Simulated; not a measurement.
# CaB8 at 9 levels of theory: results, times and hardware

CaB8 has 9 atoms, and is taken here with a charge of −1 and with spin multiplicity 2. A run at the RPA@PBE/def2-TZVPD level (332 basis functions) took 65 s, on 4 threads of an Arm Neoverse V2, building on an earlier run.

Neighbour distances: Ca–B 2.54 to 2.84 Å, B–B 1.56 to 1.79 Å. Single points, run with an electronic-structure code. Settings: unrestricted; no search from other starts. Each one ran with 4 threads of an Arm Neoverse V2.

| Method | Basis | Energy (hartree) | Correlation energy (hartree) | Wall time | Notes |
| --- | --- | --- | --- | --- | --- |
| LDA | def2-TZVPD (332 functions) | −872.22326 | – | 8.5 s | started from an earlier run |
| PBE-D4 | def2-TZVPD (332 functions) | −875.73179 | – | 32 s | started from an earlier run; also forces |
| B97M-V | def2-TZVPD (332 functions) | −876.19730 | – | 2.4 min | started from an earlier run |
| r²SCAN-D4 | def2-TZVPD (332 functions) | −876.09212 | – | 81 s | started from an earlier run |
| HF | STO-3G (53 functions) | −864.36267 | – | 0.60 s |  |
| BHLYP-D4 | def2-TZVPD (332 functions) | −876.13525 | – | 1.8 min | started from an earlier run |
| PBE0-D4 | def2-TZVPD (332 functions) | −875.79706 | – | 93 s | started from an earlier run |
| MP2 | def2-TZVPD (332 functions) | −874.96394 | −0.94911 | 63 s | 13 frozen orbitals; started from an earlier run |
| RPA@PBE | def2-TZVPD (332 functions) | −875.54028 | −1.62612 | 65 s | 13 frozen orbitals; started from an earlier run |

No ratio to PBE-D4/def2-TZVPD is drawn for the higher levels, since the runs differ in settings. The highest filled level lies above zero in at least one run, where the extra charge is then held only by the finite basis. ⟨S²⟩ of the unrestricted determinant reaches 2.10, against 0.75 for a pure spin state.

The RPA@PBE/def2-TZVPD run was launched with `dft run in.yaml --threads 4 --pin off --events-out ev --progress --plain --max-ram 4787MiB`.

Times are wall-clock times, each measured once on a shared host, where other jobs can slow it. The times of the program are those of a development build of December 2026. The results hold for the settings shown, and need not be converged.
